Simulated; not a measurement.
# Ca3MgO4: results and run times by method

The system is a periodic cell of composition Ca3MgO4. A run at the HSE06 level (64 atoms, 1×1×1 k mesh) took 10 s, on one NVIDIA GB200 GPU and 8 threads of an Arm Neoverse V2. Every run below took under a minute.

Cell: 64 atoms, space group P1, edges of 9.303 Å, angles of 90°, 12.58 Å³ per atom. Single point with forces, populations and analysis of states, computed with an electronic-structure code. Settings: plane waves to 420 eV with PAW; a 1×1×1 k mesh; no spin polarisation. HSE06 took 10 s on one NVIDIA GB200 GPU and 8 threads of an Arm Neoverse V2. Result: gap 5.67 eV, largest force 0.132 eV/Å.

Starting cell: 64 atoms, space group P1, edges of 9.259 Å, angles of 90°, 12.40 Å³ per atom. Relaxation of the atoms and part of the cell, run with an electronic-structure code. Further output: populations. Settings: plane waves to 420 eV with PAW; a 1×1×1 shifted k mesh; no spin polarisation; symmetry off. PBEsol took 7.0 s on one NVIDIA GB200 GPU and 8 threads of an Arm Neoverse V2. Result: relaxed volume 12.58 Å³/atom, gap 4.57 eV.

The HSE06 run was launched with `dft run in.yaml --threads 8 --pin off --max-ram 118750MiB --runs-dir r --events-out ev --progress --plain --backend cuda --devices 0, --max-vram 170GiB`.

Times are wall-clock times, each measured once on a host shared with other jobs, which makes it rough. Other jobs may have used the GPU too. The program was a development build of December 2026, and later builds may differ in speed. Gaps are read on the k mesh, which can miss the band edges. Results belong to these settings; their convergence is not shown here.
